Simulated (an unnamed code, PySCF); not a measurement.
# C4H7N3 at 3 levels of theory: results, times and hardware

C4H7N3 (SMILES CCn1ccnn1) has 14 atoms, and is taken here as neutral and with spin multiplicity 1.

Neighbour distances: N–N 1.28 to 1.33 Å, C–N 1.35 to 1.44 Å, C–C 1.38 to 1.53 Å, C–H 1.07 to 1.09 Å. Single points, computed with the unnamed code. Each one ran with 4 threads of an Arm Neoverse V1.

| Method | Basis | Energy (hartree) | Wall time | Notes |
| --- | --- | --- | --- | --- |
| r²SCAN-D4 | def2-SVP (133 functions) | −320.43550 | 1.8 s | no search from other starts |
| HF | STO-3G (42 functions) | −314.87813 | 0.16 s |  |

No cost ratio is given, since the runs differ in settings.

Neighbour distances: N–N 1.28 to 1.33 Å, C–N 1.35 to 1.44 Å, C–C 1.38 to 1.53 Å, C–H 1.07 to 1.09 Å. NMR calculation with field gradients, computed with PySCF 2.14.0 (with in-house routines). Settings: pcSseg-1 (154 functions); density fitting; PBE0. Result: mean C shielding 103.5 ppm, mean H shielding 27.60 ppm, HOMO–LUMO gap 7.57 eV.

The r²SCAN-D4/def2-SVP run was launched with `dft run input.yaml --threads 4 --pin off --max-ram 7830MiB --events-out events.jsonl --progress --plain --runs-dir runs`.

Each time is the wall time of a single run on a shared host, where other jobs can slow it. The unnamed code was a development build of December 2026, and later builds may differ in speed. Unless noted, its times include a search for a lower state from other starts. The results hold for the settings shown, and need not be converged.
